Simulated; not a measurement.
# CH4Al2Si at 6 levels of theory: results, times and hardware

CH4Al2Si has 8 atoms, and is taken here as neutral and with spin multiplicity 1. A run at the CCSD(T)/def2-TZVPP level (213 basis functions) took 55 s, on 2 threads of an Arm Neoverse V1.

Neighbour distances include: Al–Si 2.80 Å, Al–Al 2.62 Å, Si–C 1.68 Å, Al–C 1.90 to 1.98 Å. Single points, run with an electronic-structure code. Settings: def2-TZVPP (213 functions). Each one ran with 2 threads of an Arm Neoverse V1.
- PBE-D4: 3.3 s; energy −814.36302 hartree
- r²SCAN-D4: 7.0 s; energy −814.73141 hartree
- B3LYP-D4: 4.2 s; energy −814.91795 hartree
- PBE0-D4: 4.9 s; energy −814.43784 hartree, HOMO–LUMO gap 5.13 eV
- ωB97M-V: 15 s; energy −814.76460 hartree
- CCSD(T) (16 frozen orbitals): 55 s; energy −813.42800 hartree, correlation energy −0.49056 hartree

With matching settings and hardware, r²SCAN-D4 took about 2.1 times as long as PBE-D4, ωB97M-V about 4.5 times and CCSD(T) about 16 times.

The CCSD(T) run was launched with `dft run in.yaml --threads 2 --pin off --events-out ev --progress --plain --max-ram 4352MiB`.

Times are wall-clock times, each measured once on a host shared with other jobs, which makes it rough. The times of the program are those of a development build of December 2026. Unless noted, its times include a search for a lower state from other starts. The results hold for the settings shown, and need not be converged.
